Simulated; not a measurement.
# What PBE and CCSD(T) cost for Si2H4O

Si2H4O has 7 atoms, and is taken here as neutral and with spin multiplicity 1. A run at the CCSD(T)/def2-TZVP level (129 basis functions) needed 13 s, on 1 thread of an Arm Neoverse V1. Every run below took under a minute.

Neighbour distances: Si–Si 2.45 Å, Si–O 1.67 Å, Si–H 1.50 to 1.51 Å, O–H 0.96 Å. Single points, computed with an electronic-structure code. Settings: def2-TZVP (129 functions). Each one ran with 1 thread of an Arm Neoverse V1.

| Method | Energy (hartree) | Correlation energy (hartree) | Wall time | Notes |
| --- | --- | --- | --- | --- |
| PBE | −656.26674 | – | 2.3 s |  |
| SVWN5 | −653.77642 | – | 1.3 s |  |
| r²SCAN | −656.55135 | – | 4.8 s |  |
| HF | −655.09342 | – | 1.1 s |  |
| B3LYP | −656.69533 | – | 2.7 s |  |
| PBE0-D4 | −656.32360 | – | 2.6 s |  |
| ωB97M-V | −656.57732 | – | 12 s |  |
| MP2 | −655.54948 | −0.45605 | 2.1 s | 11 frozen orbitals |
| CCSD(T) | −655.61036 | −0.51692 | 13 s | 11 frozen orbitals |

On like hardware and at like settings, r²SCAN took about 2.1 times as long as PBE, ωB97M-V about 5.3 times and MP2 about 0.90 times. A ratio under one can come from fewer iterations or a quieter host. No ratio to PBE is drawn for B3LYP or CCSD(T), since the runs differ in settings. MP2 gives 88 % of the correlation energy of CCSD(T).

The CCSD(T) run was launched with `dft run molecule.yaml --threads 1 --pin off --max-ram 3480MiB --events-out events.jsonl --progress --plain --runs-dir runs`.

Times are wall-clock times, each measured once on a shared host, where other jobs can slow it. The program was a development build of December 2026, and later builds may differ in speed. Unless noted, its times include a search for a lower state from other starts. The results hold for the settings shown, and need not be converged.
